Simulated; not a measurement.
CHBN: results and run times by method

CHBN has 4 atoms, and is taken here with a charge of +1 and with spin multiplicity 1. A run at the CCSD(T)/def2-QZVPP level (201 basis functions) finished in 16 s, on 1 thread of an Arm Neoverse V2. Every run below took under a minute.

Neighbour distances: C–N 1.17 Å, B–C 1.44 Å, B–H 1.17 Å. Single points, computed with an electronic-structure code. Hardware for each run: 1 thread of an Arm Neoverse V2.

Method         Basis                       Energy (hartree)  Correlation energy (hartree)  Wall time  Notes
PBE            cc-pVDZ (47 functions)      −117.72832        –                             0.78 s     unrestricted
B97M-V         cc-pVDZ (47 functions)      −117.89028        –                             3.3 s      unrestricted
r²SCAN         cc-pVDZ (47 functions)      −117.80734        –                             1.7 s      unrestricted
HF             cc-pVDZ (47 functions)      −117.20554        –                             0.30 s     unrestricted
B3LYP          cc-pVDZ (47 functions)      −117.88640        –                             0.99 s     unrestricted
PBE0           cc-pVDZ (47 functions)      −117.72976        –                             0.93 s     unrestricted
ωB97M-V        cc-pVDZ (47 functions)      −117.84438        –                             3.3 s      unrestricted
PBE-QIDH       cc-pVDZ (47 functions)      −117.68722        –                             2.6 s      3 frozen orbitals; unrestricted
MP2            cc-pVDZ (47 functions)      −117.53669        −0.33562                      0.81 s     3 frozen orbitals; no search from other starts; also forces
RPA@PBE        cc-pVDZ (47 functions)      −117.70913        −0.53298                      1.1 s      3 frozen orbitals; unrestricted
MRCISD+Q(8,8)  cc-pVDZ (47 functions)      −117.56559        –                             9.5 s      frozen core
CCSD(T)        cc-pVDZ (47 functions)      −117.56537        −0.36430                      0.42 s     3 frozen orbitals
CCSD(T)        def2-QZVPP (201 functions)  −117.69100        −0.45378                      16 s       3 frozen orbitals
CCSDT(Q)       cc-pVDZ (47 functions)      −117.56810        −0.36703                      12 s       3 frozen orbitals

At the same numerical settings on the same kind of machine, CCSDT(Q)/cc-pVDZ took about 1.2 times as long as MRCISD+Q(8,8)/cc-pVDZ. No ratio to MRCISD+Q(8,8)/cc-pVDZ is drawn for CCSD(T)/cc-pVDZ or CCSD(T)/def2-QZVPP, because of different settings or a very short run. ⟨S²⟩ of the unrestricted determinant reaches 0.45, against 0.00 for a pure spin state. CCSDT(Q)/cc-pVDZ lies 2.73 millihartree below CCSD(T)/cc-pVDZ.

The CCSD(T)/def2-QZVPP run was launched with:
    dft run in.yaml --threads 1 --pin off --events-out ev --progress --plain --max-ram 2393MiB

Each time is the wall time of a single run on a host shared with other jobs, which makes it rough. The program was a development build of December 2026, and later builds may differ in speed. Unless noted, its times include a search for a lower state from other starts. The results hold for the settings shown, and need not be converged.
